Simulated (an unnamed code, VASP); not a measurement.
Timings for NbH2: PBE and r²SCAN

The system is a crystal of composition NbH2. A run at the r²SCAN level (6 atoms, 8×8×10 k mesh) took 11 min in VASP, with 1 MPI rank on an AMD EPYC 7R13 (Zen 3).

Starting cell: 6 atoms, space group P4_2/mnm, edges of 4.428, 4.428 and 2.893 Å, angles of 90°, 9.45 Å³ per atom. Relaxation of cell and atoms, computed with the unnamed code. Settings: plane waves to 420 eV with PAW; a 4×4×6 k mesh; no spin polarisation; PBE. Result: relaxed volume 8.77 Å³/atom, no gap.

Another cell: 6 atoms, space group P4_2/mnm, edges of 4.067, 4.067 and 3.193 Å, angles of 90°, 8.80 Å³ per atom. Single point with forces, stress and fields on a grid, computed with VASP 6.6.1. Settings: plane waves to 550 eV with PAW (H, Nb_sv); an 8×8×10 k mesh; no spin polarisation. r²SCAN took 11 min with 1 MPI rank on an AMD EPYC 7R13 (Zen 3). Result: no gap, pressure −1.5 GPa, largest force 0.027 eV/Å.

The time of r²SCAN includes a first step with PBE, which took 3.3 min. A busy host probably lengthened the run of r²SCAN.

Each step of the r²SCAN run was launched with:
    mpirun -np 1 vasp_std > vasp.out

Each time is the wall time of a single run on a host shared with other jobs, which makes it rough. The unnamed code was a development build of December 2026. The results hold for the settings shown, and need not be converged.
